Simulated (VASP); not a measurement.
# CoZn3: results and run times by method

The system is a crystal of composition CoZn3. A relaxation of cell and atoms at the r²SCAN level (4 atoms, 12×12×12 k mesh) needed 50 min in VASP, with 1 MPI rank on an Intel Xeon.

Starting cell: 4 atoms, space group Pm-3m, edges of 3.686 Å, angles of 90°, 12.52 Å³ per atom. Relaxations of cell and atoms, run with VASP 6.6.1. Further output: populations. Settings: spin-polarised.

| Method | Basis | k mesh | Relaxed volume (Å³/atom) | Gap (eV) | Wall time | Hardware |
| --- | --- | --- | --- | --- | --- | --- |
| PBE | PAW (Co, Zn), 600 eV | 6×6×6 | 13.00 | none | 2.3 min | 1 MPI rank, Intel Xeon Platinum 8488C (Sapphire Rapids) |
| r²SCAN | PAW (Co, Zn), 660 eV | 12×12×12 | 12.44 | none | 50 min | 1 MPI rank, Intel Xeon |

No ratio is drawn from the two times, since the runs differ in hardware and settings. The time of r²SCAN includes a first relaxation with PBE, which took 12 min.

Each step of the r²SCAN run was launched with `mpirun -np 1 vasp_std > vasp.out`.

Each time is the wall time of a single run on a shared host, where other jobs can slow it. The results hold for the settings shown, and need not be converged.
